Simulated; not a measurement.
The cost of calculations on C2HNaO

C2HNaO has 5 atoms, and is taken here as neutral and with spin multiplicity 1. A run at the r²SCAN-D4/def2-SVP level (62 basis functions) finished in 1.0 s, on 1 thread of an Intel Xeon Platinum 8375C (Ice Lake).

Neighbour distances include: Na–O 1.88 Å, Na–C 2.88 Å, C–O 1.25 Å, C–C 1.21 Å. Single points, run with an electronic-structure code. Each one ran with 1 thread of an Intel Xeon Platinum 8375C (Ice Lake).

Method     Basis                    Energy (hartree)  Wall time  Notes
r²SCAN-D4  def2-SVP (62 functions)  −313.99268        1.0 s      no search from other starts
HF         STO-3G (25 functions)    −309.00100        0.12 s

No cost ratio is given, since the runs differ in settings.

The r²SCAN-D4/def2-SVP run was launched with:
    dft run input.yaml --threads 1 --pin off --max-ram 2610MiB --events-out events.jsonl --progress --plain --runs-dir runs

Times are wall-clock times, each measured once on a host shared with other jobs, which makes it rough. The program was a development build of December 2026, and later builds may differ in speed. Unless noted, its times include a search for a lower state from other starts. The results hold for the settings shown, and need not be converged.
